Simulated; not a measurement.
# Timings for Ga11O18: PBE and PBE0

The system is a supercell of composition Ga11O18. A run at the PBE0 level (29 atoms, 1×1×1 shifted k mesh) needed 40 s, on one NVIDIA H100 GPU and 2 threads of an AMD EPYC 7R13 (Zen 3), building on an earlier run. Every run below took under a minute.

Cell: 29 atoms, edges of 9.250, 5.877 and 6.416 Å, angles of 103.3°, 103.9° and 90°, 11.34 Å³ per atom. Single points with forces, run with an electronic-structure code. Settings: plane waves to 420 eV with PAW (an earlier set); a 1×1×1 shifted k mesh; spin-polarised; total moment held. Each run used one NVIDIA H100 GPU and 2 threads of an AMD EPYC 7R13 (Zen 3).

| Method | Gap (eV) | Largest force (eV/Å) | Net moment (μB) | Wall time | Notes |
| --- | --- | --- | --- | --- | --- |
| PBE | 0.22 | 1.659 | 3.00 | 7.4 s |  |
| PBE0 | 2.45 | 2.281 | 3.00 | 40 s | started from an earlier run |

No cost ratio is given, since the runs differ in settings. The gap is 2.23 eV wider with PBE0 than with PBE. At one k point in this cell, the results of PBE0 may be off. The forces show that the atoms are well away from equilibrium.

Each time is the wall time of a single run on a shared host, where other jobs can slow it. Other jobs may have used the GPU too. The times of the program are those of a development build of December 2026. With spin, its times can include a search for a lower state. Gaps lie between the cell's highest filled and lowest empty level on the k mesh. The 1×1×1 mesh is coarse, and a denser one would cost more. Results belong to these settings; their convergence is not shown here.
